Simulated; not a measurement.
C3H6K: results and run times by method

C3H6K has 10 atoms, and is taken here with a charge of +1 and with spin multiplicity 1. A run at the CCSD(T)/def2-TZVPPD level (249 basis functions) finished in 77 s, on 4 threads of an Intel Xeon Platinum 8488C (Sapphire Rapids). Every run below took under five minutes.

Neighbour distances: K–C 3.01 Å, C–C 1.49 to 1.52 Å, C–H 1.08 to 1.09 Å. Single points, run with an electronic-structure code. Each one ran with 4 threads of an Intel Xeon Platinum 8488C (Sapphire Rapids).

Method     Basis                        Energy (hartree)  Correlation energy (hartree)  HOMO–LUMO gap (eV)  Wall time  Notes
BLYP-D4    def2-TZVPPD (249 functions)  −717.63893        –                             –                   2.7 s
PBE-D4     def2-TZVPPD (249 functions)  −717.31960        –                             –                   2.1 s
B97M-V     def2-TZVPPD (249 functions)  −717.55594        –                             –                   7.5 s
r²SCAN-D4  def2-TZVPPD (249 functions)  −717.59446        –                             –                   3.5 s
HF         STO-3G (34 functions)        −708.69108        –                             –                   0.15 s
HSE06-D4   def2-TZVPPD (249 functions)  −717.37477        –                             –                   2.8 s
PBE0-D4    def2-TZVPPD (249 functions)  −717.39105        –                             7.64                2.8 s
ωB97M-V    def2-TZVPPD (249 functions)  −717.60955        –                             –                   7.5 s
B2PLYP     def2-TZVPPD (249 functions)  −717.43924        –                             –                   7.0 s      8 frozen orbitals
MP2        def2-QZVPPD (457 functions)  −716.89150        −0.75259                      –                   22 s       8 frozen orbitals
CCSD(T)    def2-TZVPPD (249 functions)  −716.86139        −0.73913                      –                   77 s       8 frozen orbitals

On like hardware and at like settings, ωB97M-V/def2-TZVPPD took about 3.6 times as long as PBE-D4/def2-TZVPPD, B2PLYP/def2-TZVPPD about 3.4 times and CCSD(T)/def2-TZVPPD about 37 times. No ratio to PBE-D4/def2-TZVPPD is drawn for MP2/def2-QZVPPD, since the runs differ in settings.

The CCSD(T)/def2-TZVPPD run was launched with:
    dft run in.yaml --threads 4 --pin off --events-out ev --progress --plain --max-ram 9574MiB

Times are wall-clock times, each measured once on a shared host, where other jobs can slow it. The times of the program are those of a development build of December 2026. Unless noted, its times include a search for a lower state from other starts. Results belong to these settings; their convergence is not shown here.
